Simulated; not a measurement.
How long does r²SCAN take for K2NHS2O6?

The system is a periodic cell of composition K2NHS2O6. A run at the r²SCAN level (24 atoms, 3×3×3 k mesh) took 83 s, on 1 thread of an Arm Neoverse V1. Every run below took under five minutes.

Cell: 24 atoms, space group C2/c, edges of 7.453, 7.453 and 7.278 Å, angles of 90°, 90° and 62.5°, 14.94 Å³ per atom. Single points with forces, stress, populations and field gradients, computed with an electronic-structure code. Settings: a 3×3×3 k mesh; no spin polarisation. Each one ran with 1 thread of an Arm Neoverse V1.

Method  Basis        Gap (eV)  Pressure (GPa)  Largest force (eV/Å)  Wall time  Notes
PBE     PAW, 420 eV  5.10      0.8             0.353                 50 s       also fields on a grid
r²SCAN  PAW, 500 eV  5.72      −3.1            0.517                 83 s

No cost ratio is given, since the runs differ in settings.

The r²SCAN run was launched with:
    dft run input.yaml --threads 1 --pin off --max-ram 2560MiB --backend cpu --events-out ev --progress --plain --runs-dir out

Each time is the wall time of a single run on a host shared with other jobs, which makes it rough. The times of the program are those of a development build of December 2026. Gaps are read on the k mesh, which can miss the band edges. The results hold for the settings shown, and need not be converged.
